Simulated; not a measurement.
B2NClF: results and run times by method

B2NClF (SMILES [B]=NB(F)Cl) has 5 atoms, and is taken here as neutral and with spin multiplicity 2. A run at the CCSD(T)/def2-SVP level (74 basis functions) needed 7.8 s, on 2 threads of an Intel Xeon Platinum 8259CL (Cascade Lake).

Neighbour distances: B–Cl 1.77 Å, B–F 1.33 Å, B–N 1.25 to 1.40 Å. Single points, run with an electronic-structure code. Settings: unrestricted. Each run used 2 threads of an Intel Xeon Platinum 8259CL (Cascade Lake).

Method   Basis                       Energy (hartree)  Correlation energy (hartree)  Wall time  Notes
MP2      def2-TZVPP (166 functions)  −663.72219        −0.77541                      7.2 s      9 frozen orbitals
CCSD(T)  def2-SVP (74 functions)     −663.18931        −0.63927                      7.8 s      9 frozen orbitals

No ratio is drawn from the two times, since the runs differ in settings.

Another geometry was used too. Neighbour distances: B–Cl 1.72 Å, B–F 1.33 Å, B–N 1.26 to 1.39 Å. Single point, run with an electronic-structure code. Settings: def2-SVP (74 functions); unrestricted; no search from other starts. r²SCAN-D4 took 1.7 s on 2 threads of an Intel Xeon Platinum 8259CL (Cascade Lake). Result: energy −664.13486 hartree.

The CCSD(T)/def2-SVP run was launched with:
    dft run input.yaml --threads 2 --pin off --max-ram 4350MiB --events-out events.jsonl --progress --plain --runs-dir runs

Each time is the wall time of a single run on a host shared with other jobs, which makes it rough. The times of the program are those of a development build of December 2026. Unless noted, its times include a search for a lower state from other starts. The results hold for the settings shown, and need not be converged.
